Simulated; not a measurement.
# The cost of calculations on Hf2Pd2Se2O3Br2

The system is a periodic cell of composition Hf2Pd2Se2O3Br2. A run at the r²SCAN level (11 atoms, 6×6×4 k mesh) finished in 3.8 min, on 1 thread of an Arm Neoverse V1.

Cell: 11 atoms, space group P-1, edges of 5.607, 5.574 and 8.642 Å, angles of 75°, 81.2° and 74.1°, 22.73 Å³ per atom. Single points with forces and stress, computed with an electronic-structure code. Settings: a 6×6×4 k mesh; no spin polarisation.

| Method | Basis | Gap (eV) | Pressure (GPa) | Largest force (eV/Å) | Wall time | Hardware | Notes |
| --- | --- | --- | --- | --- | --- | --- | --- |
| PBE | PAW, 420 eV | none | 0.0 | 0.005 | 4.4 min | 2 threads, Arm Neoverse V1 | also bands on a path, DOS, populations and fields on a grid |
| r²SCAN | PAW, 500 eV | none | −1.9 | 0.431 | 3.8 min | 1 thread, Arm Neoverse V1 |  |

No ratio is drawn from the two times, since the runs differ in hardware and settings.

The r²SCAN run was launched with `dft run input.yaml --threads 1 --pin off --max-ram 2560MiB --backend cpu --events-out ev --progress --plain --runs-dir out`.

Each time is the wall time of a single run on a host shared with other jobs, which makes it rough. The program was a development build of December 2026, and later builds may differ in speed. Results belong to these settings; their convergence is not shown here.
